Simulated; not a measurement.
# CH8GeO: results and run times by method

CH8GeO has 11 atoms, and is taken here as neutral and with spin multiplicity 1. A geometry optimisation at the PBE0/def2-SVP level (100 basis functions) needed 62 s, on 2 threads of an Arm Neoverse V1. Every run below took under five minutes.

Neighbour distances at the start: Ge–O 1.79 Å, Ge–H 1.54 to 1.55 Å, O–H 0.96 Å, C–H 1.10 Å. No bond of normal length joins GeH4O and CH4, which come within 1.87 Å. Geometry optimisation, computed with an electronic-structure code. Settings: def2-SVP (100 functions). PBE0 took 62 s on 2 threads of an Arm Neoverse V1. Result: energy −2194.39714 hartree, dipole 1.67 D.

Neighbour distances at the start: Ge–O 1.79 Å, Ge–H 1.54 to 1.56 Å, O–H 0.97 Å, C–H 1.11 Å. No bond of normal length joins GeH4O and CH4, which come within 2.21 Å. Geometry optimisation, computed with an electronic-structure code. Settings: def2-SVP (100 functions). PBE took 32 s on 2 threads of an Arm Neoverse V1. Result: energy −2194.32449 hartree, dipole 1.59 D.

The PBE0 run was launched with `dft run input.yaml --threads 2 --pin off --max-ram 3072MiB --backend cpu --events-out ev --progress --plain --runs-dir out`.

Times are wall-clock times, each measured once on a shared host, where other jobs can slow it. The program was a development build of December 2026, and later builds may differ in speed. Unless noted, its times include a search for a lower state from other starts. The results hold for the settings shown, and need not be converged.
